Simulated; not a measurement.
# How long does r²SCAN take for C4H12OSi?

C4H12OSi (SMILES CCC[SiH2]OC) has 18 atoms, and is taken here as neutral and with spin multiplicity 1. A run at the r²SCAN-D4/def2-SVP level (148 basis functions) took 1.8 s, on 4 threads of an Arm Neoverse V1. Every run below took under ten seconds.

Neighbour distances include: Si–O 1.62 Å, Si–C 1.89 Å, C–O 1.39 Å, C–C 1.52 to 1.53 Å. Single points, run with an electronic-structure code. Each one ran with 4 threads of an Arm Neoverse V1.
- r²SCAN-D4 (def2-SVP, 148 functions; no search from other starts): 1.8 s; energy −523.95833 hartree
- HF (STO-3G, 46 functions): 0.18 s; energy −516.09558 hartree

No cost ratio is given, since the runs differ in settings.

The r²SCAN-D4/def2-SVP run was launched with `dft run input.yaml --threads 4 --pin off --max-ram 7830MiB --events-out events.jsonl --progress --plain --runs-dir runs`.

Times are wall-clock times, each measured once on a host shared with other jobs, which makes it rough. The program was a development build of December 2026, and later builds may differ in speed. Unless noted, its times include a search for a lower state from other starts. Results belong to these settings; their convergence is not shown here.
